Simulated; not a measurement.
# C7H6N2: results and run times by method

C7H6N2 (SMILES [C-]#[N+]c1ccccc1N) has 15 atoms, and is taken here as neutral and with spin multiplicity 1. A geometry optimisation at the PBE0-D4/def2-TZVP level (315 basis functions) took 1.8 min, on 4 threads of an Intel Xeon Platinum 8375C (Ice Lake). Every run below took under five minutes.

Neighbour distances at the start: C–N 1.19 to 1.38 Å, C–C 1.40 to 1.43 Å, N–H 1.02 Å, C–H 1.10 Å. Geometry optimisations, run with an electronic-structure code.
- PBE-D4 (def2-SVP, 156 functions): 5.3 s on 4 threads of an Intel Xeon 6975P-C (Granite Rapids); energy −379.09493 hartree, dipole 3.79 D
- HF (6-31G*, 147 functions): 13 s on 4 threads of an Intel Xeon 6975P-C (Granite Rapids); energy −377.43838 hartree, dipole 3.50 D
- PBE0-D4 (def2-TZVP, 315 functions): 1.8 min on 4 threads of an Intel Xeon Platinum 8375C (Ice Lake); energy −379.52250 hartree, dipole 3.74 D

No ratio to PBE-D4/def2-SVP is drawn for PBE0-D4/def2-TZVP, since the runs differ in hardware and settings.

The PBE0-D4/def2-TZVP run was launched with `dft run input.yaml --threads 4 --pin off --max-ram 10240MiB --backend cpu --events-out ev --progress --plain --runs-dir out`.

Each time is the wall time of a single run on a host shared with other jobs, which makes it rough. The program was a development build of December 2026, and later builds may differ in speed. Unless noted, its times include a search for a lower state from other starts. Results belong to these settings; their convergence is not shown here.
